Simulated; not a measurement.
# C5H5N3: results and run times by method

C5H5N3 (SMILES N#Cc1cccn1N) has 13 atoms, and is taken here as neutral and with spin multiplicity 1. A run at the r²SCAN-D4/def2-SVP level (137 basis functions) finished in 4.5 s, on 2 threads of an Arm Neoverse V1. Every run below took under ten seconds.

Neighbour distances include: N–N 1.39 Å, C–N 1.15 to 1.38 Å, C–C 1.37 to 1.40 Å, N–H 1.02 Å. Single points, run with an electronic-structure code. Hardware for each run: 2 threads of an Arm Neoverse V1.

| Method | Basis | Energy (hartree) | HOMO–LUMO gap (eV) | Wall time | Notes |
| --- | --- | --- | --- | --- | --- |
| r²SCAN-D4 | def2-SVP (137 functions) | −357.27228 | 4.49 | 4.5 s | no search from other starts |
| HF | STO-3G (45 functions) | −351.06925 | – | 0.32 s |  |

No cost ratio is given, since the runs differ in settings.

The r²SCAN-D4/def2-SVP run was launched with `dft run input.yaml --threads 2 --pin off --max-ram 5220MiB --events-out events.jsonl --progress --plain --runs-dir runs`.

Times are wall-clock times, each measured once on a host shared with other jobs, which makes it rough. The times of the program are those of a development build of December 2026. Unless noted, its times include a search for a lower state from other starts. The results hold for the settings shown, and need not be converged.
